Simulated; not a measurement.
# C40H32: results and run times by method

C40H32 (SMILES [H]C=Cc1ccc(C=Cc2ccc(C=Cc3ccc(C=Cc4ccc(C=Cc5ccccc5)cc4)cc3)cc2)cc1) has 72 atoms, and is taken here as neutral and with spin multiplicity 1. A run at the PBE0-D4/def2-SVP level (720 basis functions) finished in 9.5 s, on one NVIDIA H100 GPU and 2 threads of an AMD EPYC 7R13 (Zen 3), building on an earlier run. Every run below took under ten seconds.

Neighbour distances: C–C 1.35 to 1.47 Å, C–H 1.10 to 1.11 Å. Single points, run with an electronic-structure code. Settings: def2-SVP (720 functions); no search from other starts; density fitting; started from an earlier run. Hardware for each run: one NVIDIA H100 GPU and 2 threads of an AMD EPYC 7R13 (Zen 3).

| Method | Energy (hartree) | HOMO–LUMO gap (eV) | Dipole (D) | Wall time | Notes |
| --- | --- | --- | --- | --- | --- |
| PBE-D4 | −1540.50578 | 1.63 | 0.34 | 9.1 s | also forces |
| r²SCAN-D4 | −1541.50373 | 1.76 | – | 8.5 s |  |
| PBE0-D4 | −1540.64282 | 2.92 | 0.28 | 9.5 s | also forces |

No ratio to PBE-D4 is drawn for r²SCAN-D4 or PBE0-D4, because of different settings or a start from an earlier run.

The PBE0-D4 run was launched with `dft run in.yaml --threads 2 --pin off --events-out ev --progress --plain --max-ram 22528MiB --backend cuda --devices 0, --max-vram 18GiB`.

Times are wall-clock times, each measured once on a shared host, where other jobs can slow it. Other jobs may have used the GPU too. The program was a development build of December 2026, and later builds may differ in speed. Results belong to these settings; their convergence is not shown here.
